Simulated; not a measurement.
# What PBEsol and r²SCAN cost for Ti6Pt8O12

The system is an interface cell of composition Ti6Pt8O12. A relaxation of the atoms at the r²SCAN+rVV10 level (26 atoms, 7×7×1 k mesh) needed 47 s, on one NVIDIA H100 GPU and 2 threads of an AMD EPYC 7R13 (Zen 3). Every run below took under five minutes.

Starting cell: 26 atoms, edges of 3.774, 3.774 and 32.882 Å, angles of 90°. Relaxation of the atoms, run with an electronic-structure code. Settings: plane waves to 500 eV with PAW (an earlier set); a 7×7×1 k mesh; no spin polarisation. r²SCAN+rVV10 took 47 s on one NVIDIA H100 GPU and 2 threads of an AMD EPYC 7R13 (Zen 3). Result: no gap.

Another structure of this composition, at the start: 26 atoms, edges of 3.773, 3.773 and 32.867 Å, angles of 90°. Relaxation of the atoms, computed with an electronic-structure code. Settings: plane waves to 420 eV with PAW (an earlier set); a 10×10×1 k mesh; no spin polarisation. PBEsol took 1.8 min on one NVIDIA H100 GPU and 2 threads of an AMD EPYC 7R13 (Zen 3). Result: no gap.

Times are wall-clock times, each measured once on a host shared with other jobs, which makes it rough. Other jobs may have used the GPU too. The program was a development build of December 2026, and later builds may differ in speed. The results hold for the settings shown, and need not be converged.
